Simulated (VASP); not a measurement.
# Timings for Sr4Nb3PO14: PBE and r²SCAN

The system is a periodic cell of composition Sr4Nb3PO14. A run at the r²SCAN level (22 atoms, 5×4×2 k mesh) needed 51 min in VASP, with 1 MPI rank on an AMD EPYC (Zen 5).

Cell: 22 atoms, space group P1, edges of 4.070, 5.788 and 13.324 Å, angles of 93.7°, 98.5° and 90.2°, 14.08 Å³ per atom. Single points with forces, stress and field gradients, computed with VASP 6.6.1. Settings: plane waves to 520 eV with PAW (Nb_sv, O, P, Sr_sv); a 5×4×2 k mesh; no spin polarisation. Each run used 1 MPI rank on an AMD EPYC (Zen 5).
- PBE: 23 min; gap 1.98 eV, pressure −2.5 GPa, largest force 0.881 eV/Å
- r²SCAN: 51 min; gap 2.30 eV, pressure −6.3 GPa, largest force 1.220 eV/Å

At the same numerical settings on the same kind of machine, r²SCAN took about 2.2 times as long as PBE. The gap is 0.32 eV wider with r²SCAN than with PBE. The forces show that the atoms are well away from equilibrium. The time of r²SCAN includes a first step with PBE, which took 14 min.

Each step of the r²SCAN run was launched with `mpirun -np 1 vasp_std > vasp.out`.

Each time is the wall time of a single run on a host shared with other jobs, which makes it rough. Gaps are read on the k mesh, which can miss the band edges. Results belong to these settings; their convergence is not shown here.
